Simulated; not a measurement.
What r²SCAN and CCSD(T) cost for SnSiH2O2

SnSiH2O2 has 6 atoms, and is taken here as neutral and with spin multiplicity 1. A run at the CCSD(T)/def2-TZVP level (161 basis functions) took 39 s, on 2 threads of an Intel Xeon Platinum 8259CL (Cascade Lake). Every run below took under a minute.

Neighbour distances include: Sn–Si 3.08 Å, Sn–O 2.17 to 2.55 Å, Si–O 1.58 to 1.71 Å, Sn–H 1.91 Å. Single points, computed with an electronic-structure code. Hardware for each run: 2 threads of an Intel Xeon Platinum 8259CL (Cascade Lake).

Method     Basis                    Energy (hartree)  HOMO–LUMO gap (eV)  Wall time  Notes
r²SCAN-D4  def2-SVP (82 functions)  −655.27246        2.90                1.6 s      no search from other starts; core potential
HF         STO-3G (48 functions)    −6397.73246       –                   0.85 s

No cost ratio is given, since the runs differ in settings.

Another geometry was used too. Neighbour distances include: Sn–Si 3.06 Å, Sn–O 2.12 to 2.38 Å, Si–O 1.62 to 1.77 Å, Sn–H 1.79 Å. Single point, run with an electronic-structure code. Settings: def2-TZVP (161 functions); core potential. CCSD(T) (11 frozen orbitals) took 39 s on 2 threads of an Intel Xeon Platinum 8259CL (Cascade Lake). Result: energy −654.25331 hartree, correlation energy −0.92041 hartree.

The CCSD(T)/def2-TZVP run was launched with:
    dft run input.yaml --threads 2 --pin off --max-ram 4350MiB --events-out events.jsonl --progress --plain --runs-dir runs

Times are wall-clock times, each measured once on a shared host, where other jobs can slow it. The times of the program are those of a development build of December 2026. Unless noted, its times include a search for a lower state from other starts. Results belong to these settings; their convergence is not shown here.
